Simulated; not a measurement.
# Timings for NbSF3: LDA, CCSD(T) and more

NbSF3 (SMILES [F][Nb]([F])([F])=[S]) has 5 atoms, and is taken here as neutral and with spin multiplicity 1. A run at the CCSD(T)/def2-TZVPP level (191 basis functions) took 98 s, on 4 threads of an Arm Neoverse V1. Every run below took under five minutes.

Neighbour distances: Nb–S 2.13 Å, Nb–F 1.85 Å. Single points, run with an electronic-structure code. Settings: core potential.

| Method | Basis | Energy (hartree) | Correlation energy (hartree) | HOMO–LUMO gap (eV) | Dipole (D) | Wall time | Hardware | Notes |
| --- | --- | --- | --- | --- | --- | --- | --- | --- |
| LDA | def2-TZVPP (191 functions) | −751.77289 | – | 3.81 | – | 0.85 s | 4 threads, Arm Neoverse V1 |  |
| BLYP-D4 | def2-TZVPP (191 functions) | −755.11189 | – | 3.79 | – | 1.5 s | 4 threads, Arm Neoverse V1 |  |
| B97M-V | def2-TZVPP (191 functions) | −754.92849 | – | 4.26 | – | 6.0 s | 4 threads, Arm Neoverse V1 |  |
| r²SCAN-D4 | def2-TZVPP (191 functions) | −755.02154 | – | 4.20 | 1.14 | 3.9 s | 4 threads, Arm Neoverse V1 | also forces |
| HF | def2-SVP (91 functions) | −752.06401 | – | 12.03 | – | 2.3 s | 1 thread, Arm Neoverse V2 |  |
| BHLYP-D4 | def2-TZVPP (191 functions) | −754.89434 | – | 7.81 | – | 2.1 s | 4 threads, Arm Neoverse V1 |  |
| HSE06-D4 | def2-TZVPP (191 functions) | −754.66834 | – | 5.06 | – | 2.1 s | 4 threads, Arm Neoverse V1 |  |
| PBE0-D4 | def2-TZVPP (191 functions) | −754.68806 | – | 5.84 | – | 1.9 s | 4 threads, Arm Neoverse V1 |  |
| B2PLYP | def2-TZVPP (191 functions) | −754.76583 | – | – | – | 6.0 s | 4 threads, Arm Neoverse V1 | 8 frozen orbitals |
| MP2 | def2-QZVPP (322 functions) | −754.16165 | −1.52583 | – | – | 8.0 s | 4 threads, Arm Neoverse V1 | 8 frozen orbitals |
| RPA@PBE | def2-TZVPP (191 functions) | −754.55198 | −2.04302 | – | – | 3.7 s | 4 threads, Arm Neoverse V1 | 8 frozen orbitals |
| CCSD(T) | def2-TZVPP (191 functions) | −754.03832 | −1.43175 | – | – | 98 s | 4 threads, Arm Neoverse V1 | 8 frozen orbitals |

On like hardware and at like settings, B2PLYP/def2-TZVPP took about 4.0 times as long as BLYP-D4/def2-TZVPP, RPA@PBE/def2-TZVPP about 2.5 times and CCSD(T)/def2-TZVPP about 65 times. No ratio to BLYP-D4/def2-TZVPP is drawn for r²SCAN-D4/def2-TZVPP or MP2/def2-QZVPP, since the runs differ in settings.

The CCSD(T)/def2-TZVPP run was launched with `dft run in.yaml --threads 4 --pin off --events-out ev --progress --plain --max-ram 10444MiB`.

Each time is the wall time of a single run on a shared host, where other jobs can slow it. The times of the program are those of a development build of December 2026. Unless noted, its times include a search for a lower state from other starts. The results hold for the settings shown, and need not be converged.
